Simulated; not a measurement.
# How long does PBE0 take for WH3F3?

WH3F3 has 7 atoms, and is taken here as neutral and with spin multiplicity 1. A geometry optimisation at the PBE0-D4/def2-SVP level (89 basis functions) needed 23 s, on 2 threads of an Arm Neoverse V2. Every run below took under a minute.

Neighbour distances at the start: W–F 1.85 Å, W–H 1.72 Å. Geometry optimisations, computed with an electronic-structure code. Settings: def2-SVP (89 functions); core potential.

| Method | Energy (hartree) | Dipole (D) | Wall time | Hardware |
| --- | --- | --- | --- | --- |
| PBE | −368.03530 | 0.71 | 17 s | 2 threads, Arm Neoverse V2 |
| HF | −366.23030 | 2.05 | 8.9 s | 1 thread, AMD EPYC 9R45 (Zen 5) |
| PBE0-D4 | −367.96488 | 1.14 | 23 s | 2 threads, Arm Neoverse V2 |

No ratio to PBE is drawn for PBE0-D4, because of possibly different numbers of steps.

The PBE0-D4 run was launched with `dft run input.yaml --threads 2 --pin off --max-ram 3072MiB --backend cpu --events-out ev --progress --plain --runs-dir out`.

Times are wall-clock times, each measured once on a host shared with other jobs, which makes it rough. The times of the program are those of a development build of December 2026. Unless noted, its times include a search for a lower state from other starts. Results belong to these settings; their convergence is not shown here.
